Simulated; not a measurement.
# How long does r²SCAN take for C4H8GaN?

C4H8GaN (SMILES C#C[CH](N)[GaH][CH3]) has 14 atoms, and is taken here as neutral and with spin multiplicity 1. A run at the r²SCAN-D4/def2-SVP level (142 basis functions) took 5.1 s, on 2 threads of an AMD EPYC 7R43 (Zen 3).

Neighbour distances include: Ga–C 2.03 to 2.09 Å, C–N 1.48 Å, C–C 1.20 to 1.44 Å, Ga–H 1.62 Å. Single points, computed with an electronic-structure code. Each one ran with 2 threads of an AMD EPYC 7R43 (Zen 3).
- r²SCAN-D4 (def2-SVP, 142 functions; no search from other starts): 5.1 s; energy −2136.20126 hartree, HOMO–LUMO gap 3.51 eV
- HF (STO-3G, 51 functions): 3.3 s; energy −2108.75243 hartree

No ratio is drawn from the two times, since the runs differ in settings.

The r²SCAN-D4/def2-SVP run was launched with `dft run input.yaml --threads 2 --pin off --max-ram 5220MiB --events-out events.jsonl --progress --plain --runs-dir runs`.

Each time is the wall time of a single run on a host shared with other jobs, which makes it rough. The program was a development build of December 2026, and later builds may differ in speed. Unless noted, its times include a search for a lower state from other starts. Results belong to these settings; their convergence is not shown here.
